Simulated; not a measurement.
# Timings for CH5AlBeO2: r²SCAN, CCSD(T) and more

CH5AlBeO2 (SMILES [CH3][Be][O][AlH][OH]) has 10 atoms, and is taken here as neutral and with spin multiplicity 1. A run at the CCSD(T)/def2-SVP level (94 basis functions) finished in 5.4 s, on 2 threads of an Arm Neoverse V2. Every run below took under ten seconds.

Neighbour distances include: Al–O 1.70 Å, Be–O 1.42 Å, Be–C 1.68 Å, Al–H 1.57 Å. Single points, run with an electronic-structure code. Each one ran with 2 threads of an Arm Neoverse V2.

| Method | Basis | Energy (hartree) | Correlation energy (hartree) | HOMO–LUMO gap (eV) | Dipole (D) | Wall time | Notes |
| --- | --- | --- | --- | --- | --- | --- | --- |
| PBE0 | def2-TZVPD (227 functions) | −448.66189 | – | 7.97 | 1.19 | 6.6 s | also forces |
| MP2 | def2-TZVPP (224 functions) | −448.15651 | −0.80507 | – | – | 3.6 s | 8 frozen orbitals |
| CCSD(T) | def2-SVP (94 functions) | −447.66672 | −0.65739 | – | – | 5.4 s | 8 frozen orbitals |

No ratio to PBE0/def2-TZVPD is drawn for MP2/def2-TZVPP or CCSD(T)/def2-SVP, since the runs differ in settings.

Another geometry was used too. Neighbour distances include: Al–O 1.64 to 1.67 Å, Be–O 1.41 Å, Be–C 1.73 Å, Al–H 1.50 Å. Single point, run with an electronic-structure code. Settings: def2-SVP (94 functions); no search from other starts. r²SCAN-D4 took 1.6 s on 2 threads of an Arm Neoverse V2. Result: energy −448.53338 hartree.

The CCSD(T)/def2-SVP run was launched with `dft run input.yaml --threads 2 --pin off --max-ram 4350MiB --events-out events.jsonl --progress --plain --runs-dir runs`.

Times are wall-clock times, each measured once on a host shared with other jobs, which makes it rough. The program was a development build of December 2026, and later builds may differ in speed. Unless noted, its times include a search for a lower state from other starts. Results belong to these settings; their convergence is not shown here.
